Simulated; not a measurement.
# Timings for C6H10F4O4S: PBE and PBE0

C6H10F4O4S has 25 atoms, and is taken here with a charge of −1 and with spin multiplicity 2. A run at the PBE0-D4/def2-SVP level (264 basis functions) took 63 s, on 4 threads of an Intel Xeon at 2.5 GHz. Every run below took under five minutes.

Neighbour distances include: S–O 1.46 to 1.67 Å, C–S 1.82 Å, C–F 1.35 to 1.37 Å, C–O 1.42 to 1.44 Å. Single points, run with an electronic-structure code. Settings: def2-SVP (264 functions); unrestricted; no search from other starts. Hardware for each run: 4 threads of an Intel Xeon at 2.5 GHz.
- PBE-D4 (started from an earlier run): 27 s; energy −1331.00713 hartree
- PBE0-D4: 63 s; energy −1331.03263 hartree

No ratio is drawn from the two times, since the runs differ in settings. The highest filled level lies above zero in at least one run, where the extra charge is then held only by the finite basis.

The PBE0-D4 run was launched with `dft run in.yaml --threads 4 --pin off --events-out ev --progress --plain --max-ram 6963MiB`.

Each time is the wall time of a single run on a shared host, where other jobs can slow it. The times of the program are those of a development build of December 2026. The results hold for the settings shown, and need not be converged.
